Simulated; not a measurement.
# C3H9OSi at 2 levels of theory: results, times and hardware

C3H9OSi (SMILES CCCO[SiH2]) has 14 atoms, and is taken here as neutral and with spin multiplicity 2. A run at the r²SCAN-D4/def2-SVP level (119 basis functions) took 4.2 s, on 2 threads of an Arm Neoverse V1. Every run below took under ten seconds.

Neighbour distances include: Si–O 1.62 Å, C–O 1.41 Å, C–C 1.52 Å, Si–H 1.46 Å. Single points, computed with an electronic-structure code. Settings: unrestricted. Hardware for each run: 2 threads of an Arm Neoverse V1.

| Method | Basis | Energy (hartree) | Wall time | Notes |
| --- | --- | --- | --- | --- |
| r²SCAN-D4 | def2-SVP (119 functions) | −484.04234 | 4.2 s | no search from other starts |
| HF | STO-3G (38 functions) | −476.86710 | 0.22 s |  |

No cost ratio is given, since the runs differ in settings.

The r²SCAN-D4/def2-SVP run was launched with `dft run input.yaml --threads 2 --pin off --max-ram 4350MiB --events-out events.jsonl --progress --plain --runs-dir runs`.

Times are wall-clock times, each measured once on a host shared with other jobs, which makes it rough. The program was a development build of December 2026, and later builds may differ in speed. Unless noted, its times include a search for a lower state from other starts. The results hold for the settings shown, and need not be converged.
